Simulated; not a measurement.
Timings for Pb3O2: PBE, CCSD(T) and more

Pb3O2 has 5 atoms, and is taken here with a charge of +1 and with spin multiplicity 4, which need not be its ground state. A run at the CCSD(T)/def2-SVP level (106 basis functions) needed 68 s, on 4 threads of an Arm Neoverse V2, building on an earlier run. Every run below took under five minutes.

Neighbour distances: Pb–Pb 3.33 Å, Pb–O 2.22 to 2.33 Å. Single points, run with an electronic-structure code. Settings: unrestricted; no search from other starts; core potential; started from an earlier run. Hardware for each run: 4 threads of an Arm Neoverse V2.

Method     Basis                      Energy (hartree)  Correlation energy (hartree)  Wall time  Notes
PBE-D4     def2-TZVP (212 functions)  −728.91387        –                             4.7 s
revPBE-D4  def2-TZVP (212 functions)  −729.17099        –                             4.9 s
r²SCAN-D4  def2-TZVP (212 functions)  −729.15962        –                             13 s
PBE0-D4    def2-TZVP (212 functions)  −728.78811        –                             11 s
PBE-QIDH   def2-TZVP (212 functions)  −728.07320        –                             18 s       14 frozen orbitals
MP2        def2-TZVP (212 functions)  −726.72052        −1.59441                      11 s       14 frozen orbitals
CCSD(T)    def2-SVP (106 functions)   −725.56236        −0.64191                      68 s       14 frozen orbitals

No ratio to PBE-D4/def2-TZVP is drawn for the higher levels, because of different settings or a start from an earlier run.

The CCSD(T)/def2-SVP run was launched with:
    dft run in.yaml --threads 4 --pin off --events-out ev --progress --plain --max-ram 4787MiB

Each time is the wall time of a single run on a shared host, where other jobs can slow it. The program was a development build of December 2026, and later builds may differ in speed. Results belong to these settings; their convergence is not shown here.
